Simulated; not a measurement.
# C3H4S: results and run times by method

C3H4S has 8 atoms, and is taken here with a charge of +1 and with spin multiplicity 2. A run at the MP2/def2-QZVPP level (353 basis functions) needed 5.5 min, on 4 threads of an Intel Xeon at 2.5 GHz (Skylake/Cascade Lake). Every run below took under ten minutes.

Neighbour distances: C–S 1.63 Å, C–C 1.35 to 1.42 Å, C–H 1.08 to 1.10 Å. Single points, computed with an electronic-structure code. Settings: unrestricted. Hardware for each run: 4 threads of an Intel Xeon at 2.5 GHz (Skylake/Cascade Lake).

| Method | Basis | Energy (hartree) | Correlation energy (hartree) | Wall time | Notes |
| --- | --- | --- | --- | --- | --- |
| LDA | def2-TZVPP | −512.13238 | – | 4.8 s |  |
| PBE-D4 | def2-TZVPP | −514.28634 | – | 7.5 s |  |
| r²SCAN-D4 | def2-TZVPP | −514.51032 | – | 15 s |  |
| B3LYP-D4 | def2-TZVPP | −514.63819 | – | 10 s |  |
| PBE0-D4 | def2-SVP (80 functions) | −514.05986 | – | 3.1 s |  |
| ωB97M-V | def2-TZVPP | −514.52470 | – | 25 s |  |
| B2PLYP | def2-TZVPP | −514.37304 | – | 34 s | 8 frozen orbitals |
| MP2 | def2-QZVPP (353 functions) | −513.84159 | −0.62667 | 5.5 min | 8 frozen orbitals |
| CCSD(T) | def2-TZVPP | −513.86797 | −0.66927 | 3.5 min | 8 frozen orbitals |

No ratio to PBE-D4/def2-TZVPP is drawn for the higher levels, because of different settings or searches for a lower state. ⟨S²⟩ of the unrestricted determinant reaches 1.09, against 0.75 for a pure spin state.

The MP2/def2-QZVPP run was launched with `dft run input.yaml --threads 4 --pin off --max-ram 10240MiB --backend cpu --events-out ev --progress --plain --runs-dir out`.

Each time is the wall time of a single run on a shared host, where other jobs can slow it. The times of the program are those of a development build of December 2026. Unless noted, its times include a search for a lower state from other starts. The results hold for the settings shown, and need not be converged.
